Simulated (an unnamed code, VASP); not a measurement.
# LuGe3 at 2 levels of theory: results, times and hardware

The system is a crystal of composition LuGe3. A run at the r²SCAN level (4 atoms, 8×8×8 k mesh) finished in 5.9 min in VASP, with 1 MPI rank on an AMD EPYC 7R13 (Zen 3).

Cell: 8 atoms, space group Pm-3m, edges of 4.278, 4.278 and 8.557 Å, angles of 90°, 19.58 Å³ per atom. Single point with forces and stress, run with the unnamed code. Settings: plane waves to 420 eV with PAW; a 6×6×3 k mesh; no spin polarisation; PBE. Result: no gap, pressure 0.4 GPa.

Another cell: 4 atoms, space group Pm-3m, edges of 4.157 Å, angles of 90°, 17.95 Å³ per atom. Single point, computed with VASP 6.6.1. Settings: plane waves to 660 eV with PAW (Ge_d, Lu); an 8×8×8 k mesh; no spin polarisation. r²SCAN took 5.9 min with 1 MPI rank on an AMD EPYC 7R13 (Zen 3). Result: no gap, pressure 5.8 GPa.

The time of r²SCAN includes a first step with PBE, which took 85 s.

Each step of the r²SCAN run was launched with `mpirun -np 1 vasp_std > vasp.out`.

Each time is the wall time of a single run on a shared host, where other jobs can slow it. The unnamed code was a development build of December 2026. The results hold for the settings shown, and need not be converged.
